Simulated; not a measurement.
# CH4F3NSn: results and run times by method

CH4F3NSn has 10 atoms, and is taken here as neutral and with spin multiplicity 1. A run at the r²SCAN-D4/def2-SVP level (116 basis functions) finished in 2.3 s, on 2 threads of an Arm Neoverse V2. Every run below took under ten seconds.

Neighbour distances: Sn–F 2.17 to 2.22 Å, C–N 1.25 Å, N–H 1.04 Å, C–H 1.08 Å. No bond of normal length joins CH4N and SnF3, which come within 1.73 Å. Single points, run with an electronic-structure code. Each one ran with 2 threads of an Arm Neoverse V2.
- r²SCAN-D4 (def2-SVP, 116 functions; no search from other starts; core potential): 2.3 s; energy −608.76103 hartree, HOMO–LUMO gap 2.93 eV
- HF (STO-3G, 56 functions): 0.50 s; energy −6350.66410 hartree

No ratio is drawn from the two times, since the runs differ in settings.

The r²SCAN-D4/def2-SVP run was launched with `dft run input.yaml --threads 2 --pin off --max-ram 5220MiB --events-out events.jsonl --progress --plain --runs-dir runs`.

Each time is the wall time of a single run on a host shared with other jobs, which makes it rough. The times of the program are those of a development build of December 2026. Unless noted, its times include a search for a lower state from other starts. Results belong to these settings; their convergence is not shown here.
